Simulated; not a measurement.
# The cost of calculations on C2HNaP2

C2HNaP2 (SMILES [Na][C](=P)C#P) has 6 atoms, and is taken here as neutral and with spin multiplicity 1. A run at the r²SCAN-D4/def2-SVP level (84 basis functions) finished in 4.5 s, on 1 thread of an Intel Xeon at 2.5 GHz (Skylake/Cascade Lake). Every run below took under ten seconds.

Neighbour distances: C–P 1.59 to 1.69 Å, Na–C 2.29 Å, C–C 1.34 Å, P–H 1.42 Å. Single points, run with an electronic-structure code. Hardware for each run: 1 thread of an Intel Xeon at 2.5 GHz (Skylake/Cascade Lake).

| Method | Basis | Energy (hartree) | Wall time | Notes |
| --- | --- | --- | --- | --- |
| r²SCAN-D4 | def2-SVP (84 functions) | −921.28694 | 4.5 s | no search from other starts |
| HF | STO-3G (38 functions) | −908.91001 | 0.61 s |  |

No ratio is drawn from the two times, since the runs differ in settings.

The r²SCAN-D4/def2-SVP run was launched with `dft run input.yaml --threads 1 --pin off --max-ram 2610MiB --events-out events.jsonl --progress --plain --runs-dir runs`.

Each time is the wall time of a single run on a host shared with other jobs, which makes it rough. The program was a development build of December 2026, and later builds may differ in speed. Unless noted, its times include a search for a lower state from other starts. Results belong to these settings; their convergence is not shown here.
